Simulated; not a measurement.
GaSiH3ClF: results and run times by method

GaSiH3ClF has 7 atoms, and is taken here with a charge of +1 and with spin multiplicity 2. A run at the CCSD(T)/def2-SVP level (97 basis functions) needed 2.5 min, on 1 thread of an Arm Neoverse V2. Every run below took under five minutes.

Neighbour distances: Ga–Cl 2.14 Å, Ga–Si 2.39 Å, Ga–F 1.75 Å, Si–H 1.48 Å. Single points, computed with an electronic-structure code. Settings: def2-SVP (97 functions); unrestricted. Each run used 1 thread of an Arm Neoverse V2.

Method   Energy (hartree)  Correlation energy (hartree)  Wall time  Notes
BLYP     −2775.40286       –                             20 s
PBE      −2774.62053       –                             21 s
r²SCAN   −2775.24039       –                             59 s
HF       −2772.02351       –                             17 s
B3LYP    −2775.42560       –                             26 s
PBE0     −2774.71530       –                             27 s
ωB97M-V  −2775.15292       –                             4.1 min
B2PLYP   −2774.61964       –                             30 s       20 frozen orbitals
MP2      −2772.63954       −0.61603                      20 s       20 frozen orbitals
RPA@PBE  −2772.95529       −1.00692                      26 s       20 frozen orbitals
CCSD(T)  −2772.68678       −0.66327                      2.5 min    20 frozen orbitals

No ratio to PBE is drawn for the higher levels, because of different settings or searches for a lower state. MP2 gives 93 % of the correlation energy of CCSD(T).

The CCSD(T) run was launched with:
    dft run molecule.yaml --threads 1 --pin off --max-ram 2610MiB --events-out events.jsonl --progress --plain --runs-dir runs

Each time is the wall time of a single run on a shared host, where other jobs can slow it. The times of the program are those of a development build of December 2026. Unless noted, its times include a search for a lower state from other starts. The results hold for the settings shown, and need not be converged.
